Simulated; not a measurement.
# GeSiNH: results and run times by method

GeSiNH has 4 atoms, and is taken here as neutral and with spin multiplicity 1. A run at the CCSDT(Q)/cc-pVDZ level (64 basis functions) finished in 64 s, on 1 thread of an Intel Xeon Platinum 8259CL (Cascade Lake). Every run below took under five minutes.

Neighbour distances: Ge–Si 2.26 Å, Ge–N 1.70 Å, N–H 1.02 Å. Single points, run with an electronic-structure code. Each run used 1 thread of an Intel Xeon Platinum 8259CL (Cascade Lake).

| Method | Basis | Energy (hartree) | Correlation energy (hartree) | Wall time | Notes |
| --- | --- | --- | --- | --- | --- |
| LDA | cc-pVDZ (64 functions) | −2416.94640 | – | 5.5 s | unrestricted |
| PBE | cc-pVDZ (64 functions) | −2421.18908 | – | 10 s | unrestricted |
| r²SCAN | cc-pVDZ (64 functions) | −2421.63982 | – | 34 s | unrestricted |
| HF | cc-pVDZ (64 functions) | −2419.18371 | – | 23 s | unrestricted |
| B3LYP | cc-pVDZ (64 functions) | −2421.76593 | – | 15 s | unrestricted |
| PBE0 | cc-pVDZ (64 functions) | −2421.25562 | – | 17 s | unrestricted |
| ωB97M-V | cc-pVDZ (64 functions) | −2421.54389 | – | 52 s | unrestricted |
| B2PLYP | cc-pVDZ (64 functions) | −2421.10670 | – | 40 s | 20 frozen orbitals; unrestricted |
| MP2 | def2-mTZVP (80 functions) | −2419.53020 | −0.34030 | 10 s | 20 frozen orbitals |
| RPA@PBE | cc-pVDZ (64 functions) | −2419.67677 | −0.54744 | 16 s | 20 frozen orbitals; unrestricted |
| CCSD(T) | cc-pVDZ (64 functions) | −2419.53485 | −0.38465 | 8.0 s | 20 frozen orbitals |
| CCSDT(Q) | cc-pVDZ (64 functions) | −2419.53978 | −0.38958 | 64 s | 20 frozen orbitals |

On like hardware and at like settings, CCSDT(Q)/cc-pVDZ took about 8.0 times as long as CCSD(T)/cc-pVDZ. ⟨S²⟩ of the unrestricted determinant reaches 1.36, against 0.00 for a pure spin state. CCSDT(Q)/cc-pVDZ lies 4.93 millihartree below CCSD(T)/cc-pVDZ.

The CCSDT(Q)/cc-pVDZ run was launched with `dft run in.yaml --threads 1 --pin off --events-out ev --progress --plain --max-ram 2393MiB`.

Times are wall-clock times, each measured once on a shared host, where other jobs can slow it. The program was a development build of December 2026, and later builds may differ in speed. Unless noted, its times include a search for a lower state from other starts. Results belong to these settings; their convergence is not shown here.
